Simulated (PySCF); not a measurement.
# What B97-D and PBE0 cost for C3H4NO2S

C3H4NO2S (SMILES CS(=O)(=O)[CH-]C#N) has 11 atoms, and is taken here with a charge of −1 and with spin multiplicity 1. A TDDFT calculation at the PBE0/def2-SVPD level (185 basis functions) needed 30 s in PySCF, on 1 thread of an Arm Neoverse V1. Every run below took under a minute.

Neighbour distances include: S–O 1.45 to 1.46 Å, C–S 1.71 to 1.86 Å, C–N 1.16 Å, C–C 1.36 Å. TDDFT calculations with polarisability, run with PySCF 2.14.0 (with in-house routines). Settings: density fitting. Each run used 1 thread of an Arm Neoverse V1.

| Method | Basis | Lowest singlet excitation (eV) | HOMO–LUMO gap (eV) | Wall time | Notes |
| --- | --- | --- | --- | --- | --- |
| B97-D | def2-TZVP (247 functions) | 4.56 | 4.49 | 45 s | 6 singlets and 2 triplets; Tamm–Dancoff |
| CAM-B3LYP | IGLO-II (191 functions) | 4.85 | 9.10 | 26 s | 6 singlets and 2 triplets; Tamm–Dancoff; continuum solvent, water |
| PBE0 | def2-SVPD (185 functions) | 4.59 | 5.63 | 30 s | 6 singlets and 2 triplets; also fields on a grid |

No ratio to B97-D/def2-TZVP is drawn for CAM-B3LYP/IGLO-II or PBE0/def2-SVPD, since the runs differ in settings.

Times are wall-clock times, each measured once on a host shared with other jobs, which makes it rough. Results belong to these settings; their convergence is not shown here.
